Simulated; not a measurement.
# The cost of calculations on Mg2Te2

Mg2Te2 has 4 atoms, and is taken here as neutral and with spin multiplicity 1. A run at the CCSD(T)/def2-TZVPP level (164 basis functions) finished in 27 s, on 4 threads of an Arm Neoverse V2, building on an earlier run. Every run below took under a minute.

Neighbour distances: Mg–Te 2.68 Å, Mg–Mg 2.81 Å. Single points, run with an electronic-structure code. Settings: no search from other starts. Hardware for each run: 4 threads of an Arm Neoverse V2.

| Method | Basis | Energy (hartree) | Correlation energy (hartree) | HOMO–LUMO gap (eV) | Wall time | Notes |
| --- | --- | --- | --- | --- | --- | --- |
| BLYP-D4 | def2-TZVP (164 functions) | −936.27647 | – | 1.40 | 1.9 s | core potential; started from an earlier run |
| PBE-D4 | def2-TZVP (164 functions) | −936.11074 | – | 1.54 | 1.3 s | core potential; started from an earlier run |
| r²SCAN-D4 | def2-TZVP (164 functions) | −936.52782 | – | 1.98 | 3.5 s | core potential; started from an earlier run; also forces |
| HF | STO-3G (72 functions) | −13488.69591 | – | 9.79 | 0.45 s |  |
| LC-ωPBE | def2-TZVP (164 functions) | −936.26760 | – | 6.99 | 2.3 s | core potential; started from an earlier run |
| PBE0-D4 | def2-TZVP (164 functions) | −936.18556 | – | 3.02 | 2.2 s | core potential; started from an earlier run |
| r²SCAN0-D4 | def2-TZVP (164 functions) | −936.46442 | – | 3.28 | 3.9 s | core potential; started from an earlier run |
| PBE-QIDH | def2-TZVP (164 functions) | −935.78585 | – | – | 4.0 s | 10 frozen orbitals; core potential; started from an earlier run |
| MP2 | def2-TZVP (164 functions) | −934.68923 | −1.29827 | – | 3.7 s | 10 frozen orbitals; core potential; started from an earlier run |
| RPA@PBE | def2-TZVP (164 functions) | −935.07566 | −1.72652 | – | 6.0 s | 10 frozen orbitals; core potential; started from an earlier run |
| CCSD(T) | def2-TZVPP (164 functions) | −934.67955 | −1.28859 | – | 27 s | 10 frozen orbitals; core potential; started from an earlier run |

No ratio to PBE-D4/def2-TZVP is drawn for the higher levels, because of different settings or a start from an earlier run.

The CCSD(T)/def2-TZVPP run was launched with `dft run in.yaml --threads 4 --pin off --events-out ev --progress --plain --max-ram 3916MiB`.

Times are wall-clock times, each measured once on a shared host, where other jobs can slow it. The program was a development build of December 2026, and later builds may differ in speed. Results belong to these settings; their convergence is not shown here.
